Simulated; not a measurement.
# C2H12OSi3 at 3 levels of theory: results, times and hardware

C2H12OSi3 (SMILES C[SiH](C)[SiH2]O[SiH3]) has 18 atoms, and is taken here as neutral and with spin multiplicity 1. A run at the CCSD(T)/def2-SVP level (156 basis functions) needed 10 s, on 4 threads of an Intel Xeon 6975P-C (Granite Rapids).

Neighbour distances include: Si–Si 2.36 Å, Si–O 1.66 to 1.67 Å, Si–C 1.89 to 1.90 Å, Si–H 1.49 to 1.50 Å. Single points, run with an electronic-structure code. Hardware for each run: 4 threads of an Intel Xeon 6975P-C (Granite Rapids).

| Method | Basis | Energy (hartree) | Correlation energy (hartree) | Wall time | Notes |
| --- | --- | --- | --- | --- | --- |
| MP2 | def2-TZVPP (387 functions) | −1025.55741 | −0.96657 | 7.2 s | 18 frozen orbitals |
| CCSD(T) | def2-SVP (156 functions) | −1024.97410 | −0.88335 | 10 s | 18 frozen orbitals |

No ratio is drawn from the two times, since the runs differ in settings.

Another geometry was used too. Neighbour distances include: Si–Si 2.31 Å, Si–O 1.61 to 1.63 Å, Si–C 1.91 Å, Si–H 1.46 to 1.48 Å. Single point, run with an electronic-structure code. Settings: def2-SVP (156 functions); no search from other starts. r²SCAN-D4 took 1.1 s on 4 threads of an Intel Xeon 6975P-C (Granite Rapids). Result: energy −1026.64896 hartree.

The CCSD(T)/def2-SVP run was launched with `dft run input.yaml --threads 4 --pin off --max-ram 7830MiB --events-out events.jsonl --progress --plain --runs-dir runs`.

Each time is the wall time of a single run on a shared host, where other jobs can slow it. The times of the program are those of a development build of December 2026. Unless noted, its times include a search for a lower state from other starts. Results belong to these settings; their convergence is not shown here.
